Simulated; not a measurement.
How long does CCSD(T) take for C3HSi?

C3HSi (SMILES [C]#CC#[SiH]) has 5 atoms, and is taken here as neutral and with spin multiplicity 2. A run at the CCSD(T)/def2-TZVPP level (149 basis functions) took 78 s, on 2 threads of an AMD EPYC 7R43 (Zen 3).

Neighbour distances: Si–C 1.77 Å, C–C 1.28 to 1.30 Å, Si–H 1.52 Å. Single points, computed with an electronic-structure code. Settings: def2-TZVPP (149 functions); unrestricted. Each one ran with 2 threads of an AMD EPYC 7R43 (Zen 3).

Method     Energy (hartree)  Correlation energy (hartree)  Wall time  Notes
PBE-D4     −403.92153        –                             3.8 s
r²SCAN-D4  −404.11277        –                             9.0 s
B3LYP-D4   −404.23991        –                             4.9 s
PBE0-D4    −403.93802        –                             7.0 s
ωB97M-V    −404.14494        –                             16 s
CCSD(T)    −403.49290        −0.55986                      78 s       8 frozen orbitals

No ratio to PBE-D4 is drawn for the higher levels, because of different settings or searches for a lower state. ⟨S²⟩ of the unrestricted determinant reaches 1.05, against 0.75 for a pure spin state. The T1 diagnostic reaches 0.057, so coupled cluster is less dependable here than usual.

The CCSD(T) run was launched with:
    dft run in.yaml --threads 2 --pin off --events-out ev --progress --plain --max-ram 4352MiB

Each time is the wall time of a single run on a shared host, where other jobs can slow it. The times of the program are those of a development build of December 2026. Unless noted, its times include a search for a lower state from other starts. Results belong to these settings; their convergence is not shown here.
